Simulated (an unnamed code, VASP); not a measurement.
# Ga16P16: PBEsol and HSE06

The system is a slab of composition Ga16P16. A run at the HSE06 level (32 atoms, 3×4×1 k mesh) finished in 56 s in the unnamed code, on one NVIDIA GB300 GPU and 8 threads of an Arm Neoverse V2.

Cell: 32 atoms, edges of 6.316, 3.833 and 37.346 Å, angles of 90°. Single point with forces, populations and analysis of states, computed with the unnamed code. Settings: plane waves to 420 eV with PAW; a 3×4×1 k mesh; no spin polarisation. HSE06 took 56 s on one NVIDIA GB300 GPU and 8 threads of an Arm Neoverse V2. Result: gap 2.04 eV, largest force 0.113 eV/Å.

Another structure of this composition: 32 atoms, edges of 3.846, 5.438 and 41.842 Å, angles of 90°. Single point with forces, stress and fields on a grid, computed with VASP 6.6.1. Settings: plane waves to 400 eV with PAW (Ga_d, P); a 6×4×1 k mesh; no spin polarisation; PBEsol. Result: gap 0.98 eV, largest force 0.019 eV/Å.

The HSE06 run was launched with `dft run in.yaml --threads 8 --pin off --max-ram 118750MiB --runs-dir r --events-out ev --progress --plain --backend cuda --devices 0,`.

Each time is the wall time of a single run on a shared host, where other jobs can slow it. Other jobs may have used the GPU too. The times of the unnamed code are those of a development build of December 2026. Gaps lie between the cell's highest filled and lowest empty level on the k mesh. The results hold for the settings shown, and need not be converged.
